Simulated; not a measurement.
The cost of calculations on BGeH5S

BGeH5S has 8 atoms, and is taken here with a charge of −1 and with spin multiplicity 2. A run at the ωB97M-V/def2-TZVPP level (191 basis functions) finished in 26 s, on 2 threads of an Arm Neoverse V1. Every run below took under a minute.

Neighbour distances: Ge–S 2.24 Å, B–S 1.77 Å, Ge–H 1.53 Å, B–H 1.19 Å. Single points, run with an electronic-structure code. Settings: unrestricted. Each run used 2 threads of an Arm Neoverse V1.

Method   Basis                         Energy (hartree)  Wall time  Notes
HF       x2c-TZVPPall (191 functions)  −2523.31767       26 s       also forces
ωB97M-V  def2-TZVPP (191 functions)    −2502.90732       26 s

No ratio is drawn from the two times, since the runs differ in settings.

The ωB97M-V/def2-TZVPP run was launched with:
    dft run in.yaml --threads 2 --pin off --events-out ev --progress --plain --max-ram 4352MiB

Times are wall-clock times, each measured once on a shared host, where other jobs can slow it. The times of the program are those of a development build of December 2026. Unless noted, its times include a search for a lower state from other starts. Results belong to these settings; their convergence is not shown here.
